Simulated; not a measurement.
# The cost of calculations on Ga12HO18

The system is a supercell of composition Ga12HO18 with a charge of −1 per cell. A run at the HSE06 level (31 atoms, 1×1×1 shifted k mesh) took 9.5 s, on 8 threads of an AMD EPYC 9R45 (Zen 5), building on an earlier run. Every run below took under ten seconds.

Cell: 31 atoms, edges of 9.250, 5.877 and 6.416 Å, angles of 103.3°, 103.9° and 90°, 10.61 Å³ per atom. Single points with forces, run with an electronic-structure code. Settings: a 1×1×1 shifted k mesh; no spin polarisation. Each run used 8 threads of an AMD EPYC 9R45 (Zen 5).
- PBE (plane waves to 550 eV with PAW (an earlier set)): 1.6 s; gap 2.87 eV, largest force 0.009 eV/Å
- r²SCAN (plane waves to 500 eV with PAW (an earlier set)): 1.9 s; gap 3.38 eV, largest force 0.251 eV/Å
- HSE06 (plane waves to 420 eV with PAW (an earlier set); started from an earlier run; also populations and analysis of states): 9.5 s; gap 4.40 eV, largest force 0.310 eV/Å

No ratio to PBE is drawn for r²SCAN or HSE06, since the runs differ in settings. At one k point in this cell, the results of HSE06 may be off.

The HSE06 run was launched with `dft run input.yaml --threads 8 --pin off --max-ram 18841MiB --backend cpu --events-out ev --progress --plain --runs-dir out`.

Each time is the wall time of a single run on a host shared with other jobs, which makes it rough. The program was a development build of December 2026, and later builds may differ in speed. Gaps lie between the cell's highest filled and lowest empty level on the k mesh. The 1×1×1 mesh is coarse, and a denser one would cost more. The results hold for the settings shown, and need not be converged.
